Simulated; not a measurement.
RbSbO3 at 2 levels of theory: results, times and hardware

The system is a crystal of composition RbSbO3. A run at the r²SCAN level (5 atoms, 10×10×6 k mesh) finished in 90 s, on 1 thread of an Intel Xeon 6975P-C (Granite Rapids). Every run below took under five minutes.

Cell: 5 atoms, space group P4mm, edges of 3.784, 3.784 and 6.166 Å, angles of 90°, 17.66 Å³ per atom. Single points with forces and stress, computed with an electronic-structure code. Settings: no spin polarisation. Each one ran with 1 thread of an Intel Xeon 6975P-C (Granite Rapids).

Method  Basis        k mesh   Gap (eV)  Pressure (GPa)  Largest force (eV/Å)  Wall time  Notes
PBE     PAW, 420 eV  4×4×4    none      0.7             0.036                 2.1 s
r²SCAN  PAW, 500 eV  10×10×6  none      −4.9            0.578                 90 s       also bands on a path, DOS, Bader charges, populations and fields on a grid

No cost ratio is given, since the runs differ in settings.

The r²SCAN run was launched with:
    dft run input.yaml --threads 1 --pin off --max-ram 3072MiB --backend cpu --events-out ev --progress --plain --runs-dir out

Each time is the wall time of a single run on a shared host, where other jobs can slow it. The program was a development build of December 2026, and later builds may differ in speed. Results belong to these settings; their convergence is not shown here.
